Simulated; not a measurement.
# Timings for K2MgFeC6N6: PBE, r²SCAN and more

The system is a crystal of composition K2MgFeC6N6. A run at the r²SCAN level (16 atoms, 6×6×6 k mesh) needed 6.7 min, on 1 thread of an Intel Xeon 6975P-C (Granite Rapids). Every run below took under ten minutes.

Cell: 16 atoms, space group R3, edges of 7.374 Å, angles of 57.6°, 16.74 Å³ per atom. Single points, run with an electronic-structure code. Settings: a 6×6×6 k mesh; no spin polarisation. Each run used 1 thread of an Intel Xeon 6975P-C (Granite Rapids).
- PBE (plane waves to 420 eV with PAW; started from an earlier run; also analysis of states): 48 s; gap 4.28 eV
- PBEsol (plane waves to 420 eV with PAW; also forces, stress, bands on a path, DOS and populations): 4.1 min; gap 4.25 eV, pressure −2.0 GPa, largest force 0.270 eV/Å
- r²SCAN (plane waves to 500 eV with PAW; also forces, stress, bands on a path, DOS, populations and fields on a grid): 6.7 min; gap 4.76 eV, pressure −2.2 GPa, largest force 0.908 eV/Å

No ratio to PBE is drawn for r²SCAN, since the runs differ in settings.

The r²SCAN run was launched with `dft run input.yaml --threads 1 --pin off --max-ram 2560MiB --backend cpu --events-out ev --progress --plain --runs-dir out`.

Times are wall-clock times, each measured once on a shared host, where other jobs can slow it. The times of the program are those of a development build of December 2026. Gaps are read on the k mesh, which can miss the band edges. Results belong to these settings; their convergence is not shown here.
